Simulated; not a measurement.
# C8H18AlF at 8 levels of theory: results, times and hardware

C8H18AlF has 28 atoms, and is taken here as neutral and with spin multiplicity 1. A run at the CCSD(T)/def2-TZVPP level needed 2.6 min, on one NVIDIA H100 GPU and 4 threads of an AMD EPYC 7R13 (Zen 3). Every run below took under five minutes.

Neighbour distances: Al–F 1.68 Å, Al–C 1.96 Å, C–C 1.53 to 1.54 Å, C–H 1.10 to 1.11 Å. Single points, computed with an electronic-structure code. Settings: def2-TZVPP. Each run used one NVIDIA H100 GPU and 4 threads of an AMD EPYC 7R13 (Zen 3).

| Method | Energy (hartree) | Dipole (D) | Wall time | Notes |
| --- | --- | --- | --- | --- |
| PBE-D4 | −657.56404 | 2.00 | 6.7 s | also forces |
| r²SCAN-D4 | −657.97063 | 2.00 | 8.2 s | also forces |
| B3LYP-D4 | −658.30865 | 2.03 | 6.4 s | also forces |
| PBE0-D4 | −657.64700 | 2.06 | 13 s | also forces |
| ωB97M-V | −658.00718 | 2.02 | 11 s | also forces |
| PBE-QIDH | −657.49097 | – | 10 s |  |
| MP2 | −656.78414 | – | 4.2 s |  |
| CCSD(T) | −656.94789 | – | 2.6 min |  |

No ratio to PBE-D4 is drawn for the higher levels, because of different settings or a GPU on a shared host.

Each time is the wall time of a single run on a shared host, where other jobs can slow it. Other jobs may have used the GPU too. The times of the program are those of a development build of December 2026. Unless noted, its times include a search for a lower state from other starts. The results hold for the settings shown, and need not be converged.
